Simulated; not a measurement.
Timings for NbGa95N96: PBEsol and HSE06

The system is a supercell of composition NbGa95N96 with a charge of +2 per cell. A run at the HSE06 level (192 atoms, 1×1×1 shifted k mesh) needed 5.3 min, on one NVIDIA GB300 GPU and 8 threads of an Arm Neoverse V2.

Cell: 192 atoms, edges of 12.731, 16.538 and 10.371 Å, angles of 90°, 11.37 Å³ per atom. Single point with forces, populations and analysis of states, computed with an electronic-structure code. Settings: plane waves to 420 eV with PAW; a 1×1×1 shifted k mesh; no spin polarisation; symmetry off. HSE06 took 5.3 min on one NVIDIA GB300 GPU and 8 threads of an Arm Neoverse V2. Result: gap 3.43 eV, largest force 0.284 eV/Å.

Starting cell: 192 atoms, edges of 12.731, 16.538 and 10.371 Å, angles of 90°, 11.37 Å³ per atom. Its atoms' positions may differ from those above. Relaxation of the atoms, computed with an electronic-structure code. Further output: populations. Settings: plane waves to 420 eV with PAW; a 1×1×1 shifted k mesh; no spin polarisation; symmetry off. PBEsol took 24 s on one NVIDIA GB300 GPU and 8 threads of an Arm Neoverse V2. Result: gap 2.25 eV.

The HSE06 run was launched with:
    dft run in.yaml --threads 8 --pin off --max-ram 118750MiB --runs-dir r --events-out ev --progress --plain --backend cuda --devices 0,

Times are wall-clock times, each measured once on a host shared with other jobs, which makes it rough. Other jobs may have used the GPU too. The program was a development build of December 2026, and later builds may differ in speed. Gaps lie between the cell's highest filled and lowest empty level on the k mesh. Results belong to these settings; their convergence is not shown here.
